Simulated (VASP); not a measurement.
# How long does r²SCAN take for Ru13?

The system is a slab of composition Ru13. A run at the r²SCAN level (13 atoms, 2×2×1 k mesh) finished in 20 min in VASP, with 1 MPI rank on an AMD EPYC (Zen 5).

Starting cell: 13 atoms, edges of 2.706, 2.706 and 43.092 Å, angles of 90°, 90° and 60°. Relaxation of the atoms, run with VASP 6.6.1. Settings: plane waves to 400 eV with PAW (Ru_pv); a 16×16×1 k mesh; no spin polarisation. PBE took 1.8 h with 1 MPI rank on an AMD EPYC 9R45 (Zen 5). Result: no gap.

Another structure of this composition: 13 atoms, edges of 5.400, 5.400 and 17.277 Å, angles of 90°, 90° and 60°. Single point with forces and stress, run with VASP 6.6.1. Settings: plane waves to 440 eV with PAW (Ru_pv); a 2×2×1 k mesh; no spin polarisation. r²SCAN took 20 min with 1 MPI rank on an AMD EPYC (Zen 5). Result: no gap, largest force 2.216 eV/Å.

The forces show that the atoms are well away from equilibrium. The time of r²SCAN includes a first step with PBE, which took 6.3 min.

Each step of the r²SCAN run was launched with `mpirun -np 1 vasp_std > vasp.out`.

Times are wall-clock times, each measured once on a shared host, where other jobs can slow it. The 2×2×1 mesh is coarse, and a denser one would cost more. Results belong to these settings; their convergence is not shown here.
